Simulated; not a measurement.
# CH4AlLiSe at 2 levels of theory: results, times and hardware

CH4AlLiSe (SMILES [Li][Se+]1[CH2][AlH2-]1) has 8 atoms, and is taken here as neutral and with spin multiplicity 1. A run at the r²SCAN-D4/def2-SVP level (93 basis functions) took 2.0 s, on 2 threads of an Arm Neoverse V1.

Neighbour distances include: Al–Se 2.44 Å, C–Se 2.07 Å, Li–Se 2.29 Å, Al–C 2.01 Å. Single points, computed with an electronic-structure code. Each run used 2 threads of an Arm Neoverse V1.

| Method | Basis | Energy (hartree) | Wall time | Notes |
| --- | --- | --- | --- | --- |
| r²SCAN-D4 | def2-SVP (93 functions) | −2691.57253 | 2.0 s | no search from other starts |
| HF | STO-3G (41 functions) | −2659.67674 | 0.20 s |  |

No cost ratio is given, since the runs differ in settings.

The r²SCAN-D4/def2-SVP run was launched with `dft run input.yaml --threads 2 --pin off --max-ram 4350MiB --events-out events.jsonl --progress --plain --runs-dir runs`.

Each time is the wall time of a single run on a shared host, where other jobs can slow it. The times of the program are those of a development build of December 2026. Unless noted, its times include a search for a lower state from other starts. The results hold for the settings shown, and need not be converged.
